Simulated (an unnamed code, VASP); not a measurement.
# YHgBr5: PBEsol and r²SCAN

The system is a crystal of composition YHgBr5. A relaxation of cell and atoms at the r²SCAN+rVV10 level (7 atoms, 6×6×6 k mesh) finished in 1.8 min in the unnamed code, on 4 threads of an Arm Neoverse V1.

Starting cell: 7 atoms, space group Immm, edges of 7.441 Å, angles of 137.5°, 106.4° and 88.8°, 36.48 Å³ per atom. Relaxation of cell and atoms, computed with the unnamed code. Settings: plane waves to 500 eV with PAW; a 6×6×6 k mesh; no spin polarisation. r²SCAN+rVV10 took 1.8 min on 4 threads of an Arm Neoverse V1. Result: relaxed volume 36.88 Å³/atom, gap 1.72 eV.

The cell is the same as at the start above. Single point with forces, stress and fields on a grid, run with VASP 6.6.1. Settings: plane waves to 500 eV with PAW (Br, Hg, Y_sv); a 6×6×6 k mesh; no spin polarisation; PBEsol. Result: gap 1.23 eV, pressure 0.1 GPa, largest force 0.087 eV/Å.

The r²SCAN+rVV10 run was launched with `dft run input.yaml --threads 4 --pin off --max-ram 4608MiB --backend cpu --events-out ev --progress --plain --runs-dir out`.

Each time is the wall time of a single run on a host shared with other jobs, which makes it rough. The unnamed code was a development build of December 2026, and later builds may differ in speed. Gaps are read on the k mesh, which can miss the band edges. Results belong to these settings; their convergence is not shown here.
